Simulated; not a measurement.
# What LDA and r²SCAN cost for TaRh3

The system is a crystal of composition TaRh3. A relaxation of cell and atoms at the r²SCAN level (4 atoms, 12×12×12 k mesh) needed 23 s, on 2 threads of an Intel Xeon 6975P-C (Granite Rapids). Every run below took under five minutes.

Starting cell: 4 atoms, space group Pm-3m, edges of 3.860 Å, angles of 90°, 14.38 Å³ per atom. Relaxations of cell and atoms, computed with an electronic-structure code. Further output: fields on a grid. Settings: a 12×12×12 k mesh; no spin polarisation.

| Method | Basis | Relaxed volume (Å³/atom) | Gap (eV) | Wall time | Hardware |
| --- | --- | --- | --- | --- | --- |
| LDA | PAW, 420 eV | 13.93 | none | 78 s | 1 thread, Intel Xeon Platinum 8259CL (Cascade Lake) |
| PBEsol | PAW, 420 eV | 14.22 | none | 68 s | 1 thread, Intel Xeon Platinum 8259CL (Cascade Lake) |
| r²SCAN | PAW, 500 eV | 14.42 | none | 23 s | 2 threads, Intel Xeon 6975P-C (Granite Rapids) |

No ratio to LDA is drawn for r²SCAN, since the runs differ in hardware and settings.

The r²SCAN run was launched with `dft run input.yaml --threads 2 --pin off --max-ram 6144MiB --backend cpu --events-out ev --progress --plain --runs-dir out`.

Each time is the wall time of a single run on a host shared with other jobs, which makes it rough. The program was a development build of December 2026, and later builds may differ in speed. The results hold for the settings shown, and need not be converged.
